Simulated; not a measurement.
# The cost of calculations on Ta2S3

The system is a crystal of composition Ta2S3. A run at the r²SCAN level (10 atoms, 6×6×6 k mesh) needed 22 s, on 1 thread of an Intel Xeon 6975P-C (Granite Rapids). Every run below took under five minutes.

Starting cell: 10 atoms, space group R-3c, edges of 7.026 Å, angles of 48.9°, 18.09 Å³ per atom. Relaxation of cell and atoms, run with an electronic-structure code. Settings: plane waves to 420 eV with PAW; a 6×6×6 k mesh; no spin polarisation. PBE took 66 s on 1 thread of an Intel Xeon 6975P-C (Granite Rapids). Result: relaxed volume 18.15 Å³/atom, no gap.

Another cell: 10 atoms, space group R-3c, edges of 6.939 Å, angles of 50.2°, 18.15 Å³ per atom. Single point with forces and stress, run with an electronic-structure code. Settings: plane waves to 500 eV with PAW; a 6×6×6 k mesh; no spin polarisation. r²SCAN took 22 s on 1 thread of an Intel Xeon 6975P-C (Granite Rapids). Result: no gap, pressure −1.8 GPa, largest force 0.078 eV/Å.

The r²SCAN run was launched with `dft run input.yaml --threads 1 --pin off --max-ram 2560MiB --backend cpu --events-out ev --progress --plain --runs-dir out`.

Each time is the wall time of a single run on a host shared with other jobs, which makes it rough. The times of the program are those of a development build of December 2026. The results hold for the settings shown, and need not be converged.
